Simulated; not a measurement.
# What PBE and PBE0 cost for Cu4O4

Cu4O4 has 8 atoms, and is taken here as neutral and with spin multiplicity 1. A run at the PBE0-D4/def2-TZVP level (304 basis functions) needed 90 s, on 4 threads of an Arm Neoverse V2, building on an earlier run. Every run below took under five minutes.

Neighbour distances: Cu–Cu 2.72 to 3.05 Å, Cu–O 1.72 to 1.77 Å. Single points, computed with an electronic-structure code. Settings: no search from other starts. Each one ran with 4 threads of an Arm Neoverse V2.

| Method | Basis | Energy (hartree) | HOMO–LUMO gap (eV) | Dipole (D) | Wall time | Notes |
| --- | --- | --- | --- | --- | --- | --- |
| PBE-D4 | def2-TZVP (304 functions) | −6861.93417 | 0.45 | 2.07 | 8.0 s | started from an earlier run; also forces |
| r²SCAN-D4 | def2-TZVP (304 functions) | −6862.98862 | 0.50 | – | 15 s | started from an earlier run |
| HF | STO-3G (92 functions) | −6776.72190 | 5.77 | – | 18 s |  |
| PBE0-D4 | def2-TZVP (304 functions) | −6861.75230 | 2.00 | – | 90 s | started from an earlier run |
| ωB97M-V | def2-TZVP (304 functions) | −6862.56646 | 5.64 | – | 97 s | started from an earlier run |
| ωB97X-V | def2-TZVP (304 functions) | −6862.24819 | 5.63 | – | 56 s | started from an earlier run |

No ratio to PBE-D4/def2-TZVP is drawn for the higher levels, since the runs differ in settings.

The PBE0-D4/def2-TZVP run was launched with `dft run in.yaml --threads 4 --pin off --events-out ev --progress --plain --max-ram 4787MiB`.

Each time is the wall time of a single run on a host shared with other jobs, which makes it rough. The times of the program are those of a development build of December 2026. Results belong to these settings; their convergence is not shown here.
